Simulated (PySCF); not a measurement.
# C3H12NOPSi2: results and run times by method

C3H12NOPSi2 (SMILES CN(C)C(=O)[SiH2][SiH2]P) has 20 atoms, and is taken here as neutral and with spin multiplicity 1. An NMR calculation at the PBE0/pcSseg-1 level (217 basis functions) finished in 1.9 min in PySCF, on 1 thread of an Intel Xeon at 2.5 GHz. Every run below took under five minutes.

Neighbour distances include: Si–P 2.28 Å, Si–Si 2.34 Å, Si–C 1.94 Å, C–O 1.22 Å. NMR calculations, computed with PySCF 2.14.0 (with in-house routines). Settings: pcSseg-1 (217 functions); density fitting. Each run used 1 thread of an Intel Xeon at 2.5 GHz.
- CAM-B3LYP: 2.7 min; mean C shielding 97.2 ppm, mean H shielding 28.19 ppm, HOMO–LUMO gap 9.29 eV
- PBE0 (continuum solvent, tetrahydrofuran): 1.9 min; mean C shielding 100.7 ppm, mean H shielding 27.98 ppm, HOMO–LUMO gap 6.81 eV

No cost ratio is given, since the runs differ in settings.

Times are wall-clock times, each measured once on a shared host, where other jobs can slow it. The results hold for the settings shown, and need not be converged.
